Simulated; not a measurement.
# How long does r²SCAN take for NiGe3?

The system is a crystal of composition NiGe3. A run at the r²SCAN level (4 atoms, 10×10×10 k mesh) needed 20 s, on 1 thread of an Arm Neoverse V2. Every run below took under a minute.

Cell: 4 atoms, space group Pm-3m, edges of 3.963 Å, angles of 90°, 15.57 Å³ per atom. Single points with forces and stress, computed with an electronic-structure code. Settings: a 10×10×10 k mesh. Hardware for each run: 1 thread of an Arm Neoverse V2.
- PBEsol (plane waves to 420 eV with PAW; spin-polarised; also populations): 25 s; no gap, pressure 0.0 GPa
- r²SCAN (plane waves to 500 eV with PAW; no spin polarisation): 20 s; no gap, pressure 1.6 GPa

No cost ratio is given, since the runs differ in settings.

The r²SCAN run was launched with `dft run input.yaml --threads 1 --pin off --max-ram 2560MiB --backend cpu --events-out ev --progress --plain --runs-dir out`.

Each time is the wall time of a single run on a shared host, where other jobs can slow it. The program was a development build of December 2026, and later builds may differ in speed. Some runs may not have reached the lowest state. The results hold for the settings shown, and need not be converged.
